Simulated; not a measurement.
# Ag3Ga: results and run times by method

The system is a crystal of composition Ag3Ga. A relaxation of cell and atoms at the r²SCAN level (4 atoms, 18×18×6 k mesh) took 7.5 min, on 1 thread of an Arm Neoverse V1. Every run below took under ten minutes.

Starting cell: 4 atoms, space group P-6m2, edges of 2.938, 2.938 and 9.116 Å, angles of 90°, 90° and 120°, 17.04 Å³ per atom. Relaxations of cell and atoms, computed with an electronic-structure code. Settings: an 18×18×6 k mesh; no spin polarisation. Hardware for each run: 1 thread of an Arm Neoverse V1.
- PBE (plane waves to 420 eV with PAW): 4.4 min; relaxed volume 17.63 Å³/atom, no gap
- r²SCAN (plane waves to 500 eV with PAW): 7.5 min; relaxed volume 17.01 Å³/atom, no gap

No ratio is drawn from the two times, since the runs differ in settings.

The r²SCAN run was launched with `dft run input.yaml --threads 1 --pin off --max-ram 2560MiB --backend cpu --events-out ev --progress --plain --runs-dir out`.

Times are wall-clock times, each measured once on a host shared with other jobs, which makes it rough. The program was a development build of December 2026, and later builds may differ in speed. Results belong to these settings; their convergence is not shown here.
